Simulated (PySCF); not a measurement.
# Timings for CH2O2S: PBE0 and B3LYP

CH2O2S (SMILES C=S(=O)=O) has 6 atoms, and is taken here as neutral and with spin multiplicity 1. A run at the B3LYP-D3(BJ)/def2-TZVP level (142 basis functions) finished in 4.2 s in PySCF, on 1 thread of an Arm Neoverse N1. Every run below took under ten seconds.

Neighbour distances: S–O 1.45 Å, C–S 1.59 Å, C–H 1.09 Å. Single points, run with PySCF 2.14.0 (with in-house routines). Settings: def2-TZVP (142 functions); density fitting. Each one ran with 1 thread of an Arm Neoverse N1.
- B3LYP-D3(BJ): 4.2 s; energy −587.99562 hartree, HOMO–LUMO gap 6.15 eV, dipole 2.92 D
- PBE0-D3(BJ): 4.2 s; energy −587.63405 hartree, HOMO–LUMO gap 6.62 eV, dipole 2.91 D

Each time is the wall time of a single run on a host shared with other jobs, which makes it rough. Results belong to these settings; their convergence is not shown here.
